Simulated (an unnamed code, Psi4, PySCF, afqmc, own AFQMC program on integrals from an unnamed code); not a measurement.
# The cost of calculations on C2H4

C2H4 (SMILES [CH2][CH2+]) has 6 atoms, and is taken here with a charge of +1 and with spin multiplicity 2.

Neighbour distances: C–C 1.31 Å, C–H 1.10 Å. Single points, run with the unnamed code. Settings: STO-3G (14 functions); unrestricted. Each run used 1 thread of an Arm Neoverse V1.

| Method | Energy (hartree) | Correlation energy (hartree) | Wall time | Notes |
| --- | --- | --- | --- | --- |
| PBE | −77.15165 | – | 1.3 s |  |
| revPBE | −77.25030 | – | 1.3 s |  |
| r²SCAN | −77.22057 | – | 3.3 s |  |
| HF | −76.77597 | – | 0.08 s |  |
| B3LYP | −77.26618 | – | 1.5 s |  |
| PBE0 | −77.17369 | – | 1.4 s |  |
| ωB97M-V | −77.24386 | – | 18 s |  |
| B2PLYP | −77.12941 | – | 1.6 s | 2 frozen orbitals |
| MP2 | −76.86255 | −0.08658 | 0.08 s | 2 frozen orbitals |
| RPA@PBE | −76.96338 | −0.19776 | 1.5 s | 2 frozen orbitals |
| CCSD(T) | −76.89488 | −0.11891 | 0.18 s | 2 frozen orbitals |
| CCSDT | −76.89538 | −0.11941 | 0.62 s | 2 frozen orbitals |
| CCSDT(Q) | −76.89549 | −0.11952 | 0.85 s | 2 frozen orbitals |
| CCSDTQ | −76.89550 | −0.11954 | 20 s | 2 frozen orbitals |
| full CI | −76.89550 | – | 5.7 s | 2 frozen orbitals |

No ratio to PBE is drawn for the higher levels, because of different settings or searches for a lower state. CCSDTQ lies 0.62 millihartree below CCSD(T).

Another geometry was used too. Neighbour distances: C–C 1.33 Å, C–H 1.09 Å. The geometry need not be a minimum. Single point, run with afqmc (an in-house AFQMC program). Settings: def2-TZVP (86 functions); unrestricted; 11 correlated electrons; integrals made beforehand. AFQMC/CISD (phaseless, with the CISD trial state; statistical error 0.17 millihartree) result: energy −78.03946 hartree.

Another geometry was used too. Neighbour distances: C–C 1.42 Å, C–H 1.08 Å. Single points, run with PySCF 2.14.0. Settings: STO-3G (14 functions); unrestricted.

| Method | Energy (hartree) | Correlation energy (hartree) | Notes |
| --- | --- | --- | --- |
| PBE | −77.11580 | – |  |
| r²SCAN | −77.18173 | – |  |
| HF | −76.72555 | – |  |
| B3LYP | −77.22790 | – |  |
| B2PLYP | −77.08898 | – | 2 frozen orbitals |
| MP2 | −76.81906 | −0.09352 | 2 frozen orbitals |
| CISD | −76.84691 | −0.12136 | 2 frozen orbitals |
| CCSD(T) | −76.85541 | −0.12986 | 2 frozen orbitals |
| CCSDT | −76.85626 | −0.13072 | 2 frozen orbitals |

CCSDT lies 0.85 millihartree below CCSD(T).

Neighbour distances: C–C 1.31 Å, C–H 1.10 Å. Single points, computed with Psi4 1.11. Settings: unrestricted.

| Method | Basis | Energy (hartree) | Correlation energy (hartree) | Notes |
| --- | --- | --- | --- | --- |
| PBE | cc-pVDZ (48 functions) | −78.08694 | – |  |
| r²SCAN | 3-21G (26 functions) | −77.71629 | – | also forces |
| HF | def2-SVP (48 functions) | −77.63916 | – | also forces |
| PBE0 | def2-SVP (48 functions) | −78.04050 | – |  |
| DSD-BLYP | DZ (28 functions) | −77.98834 | – | 2 frozen orbitals; density fitting; density fitting for correlation; Cartesian functions |
| CCSD | cc-pVTZ (116 functions) | −78.03537 | −0.30748 | 2 frozen orbitals |

No ratio to PBE/cc-pVDZ is drawn for the higher levels, since the runs differ in hardware or settings.

The AFQMC/CISD/def2-TZVP run was launched with `afqmc ham --method phaseless --trial cisd --walkers 1700 --populations 20 --least-time 60 --time-step 0.005 --steps-per-block 50 --equilibration-blocks 28 --max-blocks 4000 --target-error 0.0002 --factor-cut 1e-05 --start spin_pure --seed 4270 --release-times 0.24,0.51,0.99,1.62,2.4 --release-step 0.03 --release-every 3 --taylor-order 6`.

Each time is the wall time of a single run on a shared host, where other jobs can slow it. The times of the unnamed code are those of a development build of December 2026. Unless noted, its times include a search for a lower state from other starts. The results hold for the settings shown, and need not be converged.
